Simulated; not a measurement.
# C28H34: results and run times by method

C28H34 has 62 atoms, and is taken here as neutral and with spin multiplicity 3, which need not be its ground state. A run at the PBE0-D4/def2-SVP level (562 basis functions) finished in 18 s, on one NVIDIA H100 GPU and 2 threads of an AMD EPYC 7R13 (Zen 3). Every run below took under five minutes.

Neighbour distances: C–C 1.53 to 1.58 Å, C–H 1.11 Å. Single points, run with an electronic-structure code. Each run used one NVIDIA H100 GPU and 2 threads of an AMD EPYC 7R13 (Zen 3).

| Method | Basis | Energy (hartree) | Wall time | Notes |
| --- | --- | --- | --- | --- |
| PBE-D4 | def2-SVP (562 functions) | −1085.22408 | 22 s | unrestricted; no search from other starts; density fitting; started from an earlier run |
| PBE0-D4 | def2-SVP (562 functions) | −1085.37830 | 18 s | unrestricted; no search from other starts; density fitting |
| ωB97X-V | 6-31G (320 functions) | −1086.77309 | 64 s | restricted open-shell |

No ratio to PBE-D4/def2-SVP is drawn for PBE0-D4/def2-SVP or ωB97X-V/6-31G, since the runs differ in settings. A busy host probably lengthened the run of PBE-D4/def2-SVP.

The PBE0-D4/def2-SVP run was launched with `dft run in.yaml --threads 2 --pin off --events-out ev --progress --plain --max-ram 32768MiB --backend cuda --devices 0, --max-vram 18GiB`.

Times are wall-clock times, each measured once on a host shared with other jobs, which makes it rough. Other jobs may have used the GPU too. The times of the program are those of a development build of December 2026. Unless noted, its times include a search for a lower state from other starts. Results belong to these settings; their convergence is not shown here.
